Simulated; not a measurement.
# How long does CCSD(T) take for C2HFTe?

C2HFTe (SMILES FC1=C[Te]1) has 5 atoms, and is taken here as neutral and with spin multiplicity 1. A run at the CCSD(T)/def2-TZVPP level (157 basis functions) finished in 1.7 min, on 1 thread of an Arm Neoverse V1. Every run below took under five minutes.

Neighbour distances: C–Te 2.17 to 2.22 Å, C–F 1.31 Å, C–C 1.27 Å, C–H 1.06 Å. Single points, computed with an electronic-structure code. Hardware for each run: 1 thread of an Arm Neoverse V1.

| Method | Basis | Energy (hartree) | Wall time | Notes |
| --- | --- | --- | --- | --- |
| r²SCAN-D4 | def2-SVP (73 functions) | −444.43780 | 1.7 s | no search from other starts; core potential |
| HF | STO-3G (43 functions) | −6720.42384 | 0.46 s |  |

No ratio is drawn from the two times, since the runs differ in settings.

Neighbour distances at the start: C–Te 2.16 to 2.26 Å, C–F 1.31 Å, C–C 1.30 Å, C–H 1.09 Å. Geometry optimisation, run with an electronic-structure code. Settings: def2-SVP (73 functions); core potential. ωB97X-V took 1.9 min on 1 thread of an Arm Neoverse N1. Result: energy −444.34401 hartree, dipole 1.01 D.

Another geometry was used too. Neighbour distances: C–Te 2.14 to 2.23 Å, C–F 1.30 Å, C–C 1.29 Å, C–H 1.09 Å. Single point, run with an electronic-structure code. Settings: def2-TZVPP (157 functions); core potential. CCSD(T) (7 frozen orbitals) took 1.7 min on 1 thread of an Arm Neoverse V1. Result: energy −443.74560 hartree, correlation energy −1.03926 hartree.

The CCSD(T)/def2-TZVPP run was launched with `dft run input.yaml --threads 1 --pin off --max-ram 2610MiB --events-out events.jsonl --progress --plain --runs-dir runs`.

Each time is the wall time of a single run on a shared host, where other jobs can slow it. The times of the program are those of a development build of December 2026. Unless noted, its times include a search for a lower state from other starts. The results hold for the settings shown, and need not be converged.
